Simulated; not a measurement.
# GePH6O: results and run times by method

GePH6O has 9 atoms, and is taken here with a charge of +1 and with spin multiplicity 1. A run at the r²SCAN-D4/def2-SVP level (94 basis functions) needed 2.4 s, on 2 threads of an AMD EPYC 7R43 (Zen 3). Every run below took under ten seconds.

Neighbour distances: Ge–O 1.65 Å, P–H 1.42 to 1.43 Å, O–H 0.96 Å. No bond of normal length joins GeHO, PH3, H and H, which come within 0.82 Å. Single points, computed with an electronic-structure code. Each one ran with 2 threads of an AMD EPYC 7R43 (Zen 3).
- r²SCAN-D4 (def2-SVP, 94 functions; no search from other starts): 2.4 s; energy −2496.36909 hartree, HOMO–LUMO gap 3.41 eV
- HF (STO-3G, 38 functions): 0.30 s; energy −2465.72471 hartree

No ratio is drawn from the two times, since the runs differ in settings.

The r²SCAN-D4/def2-SVP run was launched with `dft run input.yaml --threads 2 --pin off --max-ram 4350MiB --events-out events.jsonl --progress --plain --runs-dir runs`.

Times are wall-clock times, each measured once on a shared host, where other jobs can slow it. The program was a development build of December 2026, and later builds may differ in speed. Unless noted, its times include a search for a lower state from other starts. The results hold for the settings shown, and need not be converged.
